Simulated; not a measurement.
# C2H3BO at 6 levels of theory: results, times and hardware

C2H3BO has 7 atoms, and is taken here as neutral and with spin multiplicity 1. A run at the CCSD(T)/def2-TZVPP level (166 basis functions) finished in 51 s, on 2 threads of an Intel Xeon at 2.5 GHz. Every run below took under a minute.

Neighbour distances: C–O 1.34 Å, B–O 1.31 Å, C–C 1.47 Å, C–H 1.09 to 1.10 Å. Single points, run with an electronic-structure code. Settings: def2-TZVPP (166 functions). Each one ran with 2 threads of an Intel Xeon at 2.5 GHz.
- PBE-D4: 4.6 s; energy −177.77101 hartree
- r²SCAN-D4: 7.5 s; energy −177.88848 hartree
- B3LYP-D4: 6.5 s; energy −178.01240 hartree
- PBE0-D4: 7.0 s; energy −177.78091 hartree, HOMO–LUMO gap 4.20 eV
- ωB97M-V: 11 s; energy −177.93646 hartree
- CCSD(T) (4 frozen orbitals): 51 s; energy −177.62900 hartree, correlation energy −0.66717 hartree

On like hardware and at like settings, r²SCAN-D4 took about 1.6 times as long as PBE-D4, ωB97M-V about 2.3 times and CCSD(T) about 11 times.

The CCSD(T) run was launched with `dft run in.yaml --threads 2 --pin off --events-out ev --progress --plain --max-ram 4352MiB`.

Each time is the wall time of a single run on a shared host, where other jobs can slow it. The times of the program are those of a development build of December 2026. Unless noted, its times include a search for a lower state from other starts. The results hold for the settings shown, and need not be converged.
